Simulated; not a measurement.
# What B3LYP and PBE0 cost for CH3SbSi

CH3SbSi (SMILES C#[Si][SbH2]) has 6 atoms, and is taken here as neutral and with spin multiplicity 1. A geometry optimisation at the PBE0-D4/def2-TZVP level (136 basis functions) finished in 90 s, on 2 threads of an Intel Xeon Platinum 8259CL (Cascade Lake). Every run below took under five minutes.

Neighbour distances at the start: Si–Sb 2.56 Å, Si–C 1.71 Å, Sb–H 1.71 to 1.72 Å, C–H 1.08 Å. Geometry optimisations, computed with an electronic-structure code. Settings: core potential.

| Method | Basis | Energy (hartree) | Dipole (D) | Wall time | Hardware |
| --- | --- | --- | --- | --- | --- |
| B3LYP-D4 | def2-SVP (73 functions) | −569.54506 | 0.80 | 54 s | 1 thread, Intel Xeon 6975P-C (Granite Rapids) |
| PBE0-D4 | def2-TZVP (136 functions) | −569.42819 | 1.01 | 90 s | 2 threads, Intel Xeon Platinum 8259CL (Cascade Lake) |

No ratio is drawn from the two times, since the runs differ in hardware and settings.

The PBE0-D4/def2-TZVP run was launched with `dft run in.yaml --threads 2 --pin off --events-out ev --progress --plain --max-ram 4352MiB`.

Each time is the wall time of a single run on a shared host, where other jobs can slow it. The times of the program are those of a development build of December 2026. Unless noted, its times include a search for a lower state from other starts. The results hold for the settings shown, and need not be converged.
